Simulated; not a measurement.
CH2AlF2 at 6 levels of theory: results, times and hardware

CH2AlF2 has 6 atoms, and is taken here with a charge of −1 and with spin multiplicity 1. A run at the CCSD(T)/def2-TZVPPD level (199 basis functions) needed 77 s, on 2 threads of an Arm Neoverse V1. Every run below took under five minutes.

Neighbour distances: Al–C 1.86 Å, C–F 1.40 Å, F–H 0.96 Å, C–H 1.10 Å. No bond of normal length joins CHAlF and HF, which come within 2.40 Å. Single points, computed with an electronic-structure code. Settings: def2-TZVPPD (199 functions). Each one ran with 2 threads of an Arm Neoverse V1.

Method     Energy (hartree)  Correlation energy (hartree)  HOMO–LUMO gap (eV)  Wall time  Notes
PBE-D4     −481.14099        –                             –                   2.2 s
r²SCAN-D4  −481.36823        –                             –                   4.4 s
B3LYP-D4   −481.54095        –                             –                   3.3 s
PBE0-D4    −481.15351        –                             2.89                3.0 s
ωB97M-V    −481.41877        –                             –                   9.0 s
CCSD(T)    −480.68795        −0.82395                      –                   77 s       8 frozen orbitals

With matching settings and hardware, r²SCAN-D4 took about 1.9 times as long as PBE-D4, ωB97M-V about 4.0 times and CCSD(T) about 34 times.

The CCSD(T) run was launched with:
    dft run in.yaml --threads 2 --pin off --events-out ev --progress --plain --max-ram 4352MiB

Each time is the wall time of a single run on a host shared with other jobs, which makes it rough. The program was a development build of December 2026, and later builds may differ in speed. Unless noted, its times include a search for a lower state from other starts. The results hold for the settings shown, and need not be converged.
